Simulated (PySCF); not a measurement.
How long does PBE0 take for C4H6FN?

C4H6FN (SMILES C=C(F)C=NC) has 12 atoms, and is taken here as neutral and with spin multiplicity 1. An NMR calculation at the PBE0/ANO-RCC-VDZP level (114 basis functions) took 18 s in PySCF, on 1 thread of an AMD EPYC 7R43 (Zen 3).

Neighbour distances: C–F 1.36 Å, C–N 1.26 to 1.43 Å, C–C 1.33 to 1.46 Å, C–H 1.07 to 1.09 Å. NMR calculations, computed with PySCF 2.14.0 (with in-house routines). Settings: density fitting. Each run used 1 thread of an AMD EPYC 7R43 (Zen 3).

Method  Basis                         Mean C shielding (ppm)  Mean H shielding (ppm)  HOMO–LUMO gap (eV)  Wall time
OLYP    pcSseg-1 (132 functions)      70.1                    26.79                   3.24                17 s
PBE0    ANO-RCC-VDZP (114 functions)  75.5                    26.78                   5.69                18 s

No cost ratio is given, since the runs differ in settings.

Times are wall-clock times, each measured once on a shared host, where other jobs can slow it. Results belong to these settings; their convergence is not shown here.
